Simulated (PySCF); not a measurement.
# How long does TPSSh take for CeH16O8?

CeH16O8 has 25 atoms, and is taken here with a charge of +4 and with spin multiplicity 1. A run at the TPSSh level (222 basis functions) took 2.5 min in PySCF, on 4 threads of an Arm Neoverse V2, building on an earlier run.

Neighbour distances: Ce–O 2.41 Å, O–H 0.98 Å. Single points with forces, computed with PySCF 2.14.0. Settings: Ce lcecp-2-SVP with ECP46, O def2-SVP, H def2-SVP (222 functions); density fitting; started from an earlier run. Each one ran with 4 threads of an Arm Neoverse V2.
- PBE: 42 s; energy −647.44613 hartree, HOMO–LUMO gap 3.30 eV
- HF: 76 s; energy −644.47334 hartree, HOMO–LUMO gap 14.56 eV
- TPSSh: 2.5 min; energy −648.05617 hartree, HOMO–LUMO gap 4.66 eV
- ωB97X: 2.5 min; energy −647.94589 hartree, HOMO–LUMO gap 10.69 eV

No ratio to PBE is drawn for TPSSh or ωB97X, because of a start from an earlier run.

The TPSSh run was launched with `OMP_NUM_THREADS=4 python run.py`.

Times are wall-clock times, each measured once on a host shared with other jobs, which makes it rough. The results hold for the settings shown, and need not be converged.
